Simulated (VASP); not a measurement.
# How long does PBE0 take for ThF?

The system is a crystal of composition ThF. A run at the PBE0 level (2 atoms, 3×3×3 k mesh) took 69 s in VASP, with 1 MPI rank on an Intel Xeon Platinum 8488C (Sapphire Rapids). Every run below took under five minutes.

Cell: 2 atoms, space group Fm-3m, edges of 4.095 Å, angles of 60°, 24.28 Å³ per atom. Single points, computed with VASP 6.6.1. Settings: no spin polarisation. Each run used 1 MPI rank on an Intel Xeon Platinum 8488C (Sapphire Rapids).

| Method | Basis | k mesh | Gap (eV) | Pressure (GPa) | Wall time |
| --- | --- | --- | --- | --- | --- |
| PBE | PAW (F, Th), 600 eV | 10×10×10 | none | −11.9 | 36 s |
| PBE0 | PAW (F, Th), 520 eV | 3×3×3 | none | −12.2 | 69 s |

No cost ratio is given, since the runs differ in settings. The time of PBE0 includes a first step with PBE, which took 5.8 s. A busy host probably lengthened the runs of PBE and PBE0.

Each step of the PBE0 run was launched with `mpirun -np 1 vasp_std > vasp.out`.

Each time is the wall time of a single run on a shared host, where other jobs can slow it. The 3×3×3 mesh is coarse, and a denser one would cost more. The results hold for the settings shown, and need not be converged.
